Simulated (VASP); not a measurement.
# What PBE and PBE0 cost for YGa11O17

The system is a supercell of composition YGa11O17 with a charge of +2 per cell. A run at the PBE0 level (29 atoms, 1×1×1 k mesh) needed 5.6 min in VASP, with 1 MPI rank on an Intel Xeon. Every run below took under ten minutes.

Cell: 29 atoms, edges of 9.250, 5.877 and 6.416 Å, angles of 103.3°, 103.9° and 90°, 11.34 Å³ per atom. Single points with forces, stress and fields on a grid, computed with VASP 6.6.1. Settings: plane waves to 520 eV with PAW (Ga_d, O, Y_sv); a 1×1×1 k mesh; no spin polarisation.

| Method | Largest force (eV/Å) | Wall time | Hardware | Notes |
| --- | --- | --- | --- | --- |
| PBE | 0.035 | 80 s | 1 MPI rank, AMD EPYC (Zen 5) |  |
| PBE0 | 0.375 | 5.6 min | 1 MPI rank, Intel Xeon | PRECFOCK = Fast |

No ratio is drawn from the two times, since the runs differ in hardware. The time of PBE0 includes a first step with PBE, which took 77 s.

Each step of the PBE0 run was launched with `mpirun -np 1 vasp_gam > vasp.out`.

Times are wall-clock times, each measured once on a shared host, where other jobs can slow it. The 1×1×1 mesh is coarse, and a denser one would cost more. Results belong to these settings; their convergence is not shown here.
